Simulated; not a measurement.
GeHCl4F: results and run times by method

GeHCl4F has 7 atoms, and is taken here as neutral and with spin multiplicity 1. A run at the CCSD(T)/def2-TZVPP level (261 basis functions) finished in 4.1 min, on 8 threads of an Intel Xeon at 2.5 GHz. Every run below took under five minutes.

Neighbour distances: Ge–Cl 2.11 to 2.14 Å, F–H 0.92 Å. No bond of normal length joins GeCl4 and HF, which come within 2.35 Å. The geometry need not be a minimum. Single points, run with an electronic-structure code. Each run used 8 threads of an Intel Xeon at 2.5 GHz.

Method     Basis                       Energy (hartree)  Correlation energy (hartree)  HOMO–LUMO gap (eV)  Wall time  Notes
BLYP-D4    def2-TZVPP (261 functions)  −4018.58264       –                             –                   3.5 s
PBE-D4     def2-TZVPP (261 functions)  −4017.38161       –                             –                   3.2 s
B97M-V     def2-TZVPP (261 functions)  −4017.63092       –                             –                   7.5 s
r²SCAN-D4  def2-TZVPP (261 functions)  −4018.36580       –                             –                   5.5 s
HF         STO-3G (60 functions)       −3968.86770       –                             –                   0.71 s
B3LYP-D4   def2-TZVPP (261 functions)  −4018.64548       –                             –                   5.5 s
PBE0-D4    def2-TZVPP (261 functions)  −4017.58130       –                             7.38                6.0 s
ωB97M-V    def2-TZVPP (261 functions)  −4018.30675       –                             –                   12 s
PBE-QIDH   def2-TZVPP (261 functions)  −4016.90695       –                             –                   8.6 s      30 frozen orbitals
MP2        def2-QZVPP (456 functions)  −4015.39748       −1.63239                      –                   35 s       30 frozen orbitals
RPA@PBE    def2-TZVPP (261 functions)  −4015.56164       −1.98135                      –                   6.5 s      30 frozen orbitals
CCSD(T)    def2-TZVPP (261 functions)  −4015.03948       −1.37141                      –                   4.1 min    30 frozen orbitals

At the same numerical settings on the same kind of machine, PBE-QIDH/def2-TZVPP took about 2.6 times as long as PBE-D4/def2-TZVPP, RPA@PBE/def2-TZVPP about 2.0 times and CCSD(T)/def2-TZVPP about 75 times. No ratio to PBE-D4/def2-TZVPP is drawn for MP2/def2-QZVPP, since the runs differ in settings.

The CCSD(T)/def2-TZVPP run was launched with:
    dft run in.yaml --threads 8 --pin off --events-out ev --progress --plain --max-ram 19148MiB

Times are wall-clock times, each measured once on a shared host, where other jobs can slow it. The program was a development build of December 2026, and later builds may differ in speed. Unless noted, its times include a search for a lower state from other starts. The results hold for the settings shown, and need not be converged.
